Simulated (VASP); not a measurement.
FeB17N18 at 2 levels of theory: results, times and hardware

The system is a supercell of composition FeB17N18 with a charge of −1 per cell. A run at the r²SCAN level (36 atoms, 3×3×3 k mesh) needed 12 min in VASP, with 4 MPI ranks on an Intel Xeon Platinum 8559C (Emerald Rapids).

Cell: 36 atoms, edges of 7.495, 7.495 and 6.636 Å, angles of 90°, 90° and 120°, 8.97 Å³ per atom. Single points with forces, stress and populations, run with VASP 6.6.1. Settings: a 3×3×3 k mesh; spin-polarised.

Method  Basis                   Gap (eV)  Largest force (eV/Å)  Net moment (μB)  Wall time  Hardware                                                 Notes
PBE     PAW (B, Fe, N), 520 eV  none      0.082                 2.00             16 min     1 MPI rank, Intel Xeon                                   also fields on a grid
r²SCAN  PAW (B, Fe, N), 580 eV  none      0.395                 2.00             12 min     4 MPI ranks, Intel Xeon Platinum 8559C (Emerald Rapids)  also field gradients

No ratio is drawn from the two times, since the runs differ in hardware and settings. The time of r²SCAN includes a first step with PBE, which took 5.3 min.

Each step of the r²SCAN run was launched with:
    mpirun -np 4 vasp_std > vasp.out

Times are wall-clock times, each measured once on a shared host, where other jobs can slow it. Results belong to these settings; their convergence is not shown here.
